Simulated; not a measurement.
# What r²SCAN and CCSD(T) cost for C6H4ClN

C6H4ClN (SMILES N#CC1=CC=CC1Cl) has 12 atoms, and is taken here as neutral and with spin multiplicity 1. A run at the CCSD(T)/def2-SVP level (136 basis functions) finished in 27 s, on 4 threads of an Arm Neoverse V1.

Neighbour distances: C–Cl 1.81 Å, C–N 1.16 Å, C–C 1.35 to 1.52 Å, C–H 1.09 to 1.10 Å. Single points, run with an electronic-structure code. Each one ran with 4 threads of an Arm Neoverse V1.
- MP2 (def2-TZVPP, 315 functions; 12 frozen orbitals): 11 s; energy −744.85906 hartree, correlation energy −1.30884 hartree
- CCSD(T) (def2-SVP, 136 functions; 12 frozen orbitals): 27 s; energy −744.22695 hartree, correlation energy −1.15306 hartree

No cost ratio is given, since the runs differ in settings.

Another geometry was used too. Neighbour distances: C–Cl 1.80 Å, C–N 1.15 Å, C–C 1.34 to 1.51 Å, C–H 1.07 to 1.09 Å. Single point, run with an electronic-structure code. Settings: def2-SVP (136 functions); no search from other starts. r²SCAN-D4 took 1.7 s on 4 threads of an Arm Neoverse V1. Result: energy −745.38810 hartree.

The CCSD(T)/def2-SVP run was launched with `dft run input.yaml --threads 4 --pin off --max-ram 7830MiB --events-out events.jsonl --progress --plain --runs-dir runs`.

Times are wall-clock times, each measured once on a shared host, where other jobs can slow it. The program was a development build of December 2026, and later builds may differ in speed. Unless noted, its times include a search for a lower state from other starts. The results hold for the settings shown, and need not be converged.
